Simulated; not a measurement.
The cost of calculations on SiHOCl2F

SiHOCl2F has 6 atoms, and is taken here with a charge of −1 and with spin multiplicity 2. A run at the CCSD(T)/def2-SVP level (87 basis functions) needed 26 s, on 1 thread of an Arm Neoverse V1.

Neighbour distances: Si–Cl 2.24 to 2.37 Å, Si–F 1.65 Å, Si–O 1.69 Å, O–H 0.97 Å. Single points, computed with an electronic-structure code. Settings: def2-SVP (87 functions); unrestricted. Each run used 1 thread of an Arm Neoverse V1.

Method   Energy (hartree)  Correlation energy (hartree)  Wall time  Notes
PBE      −1384.55761       –                             4.2 s
SVWN5    −1379.97545       –                             2.0 s
r²SCAN   −1385.10623       –                             11 s
HF       −1382.49658       –                             1.4 s
B3LYP    −1385.29790       –                             5.4 s
PBE0-D4  −1384.66907       –                             5.7 s
ωB97M-V  −1385.15312       –                             23 s
B2PLYP   −1384.69302       –                             6.6 s      17 frozen orbitals
MP2      −1383.21637       −0.71980                      1.9 s      17 frozen orbitals
RPA@PBE  −1383.55444       −1.10793                      5.4 s      17 frozen orbitals
CCSD(T)  −1383.26374       −0.76716                      26 s       17 frozen orbitals

No ratio to PBE is drawn for the higher levels, because of different settings or searches for a lower state. MP2 gives 94 % of the correlation energy of CCSD(T).

The CCSD(T) run was launched with:
    dft run input.yaml --threads 1 --pin off --max-ram 3480MiB --events-out events.jsonl --progress --plain --runs-dir runs

Times are wall-clock times, each measured once on a host shared with other jobs, which makes it rough. The times of the program are those of a development build of December 2026. Unless noted, its times include a search for a lower state from other starts. Results belong to these settings; their convergence is not shown here.
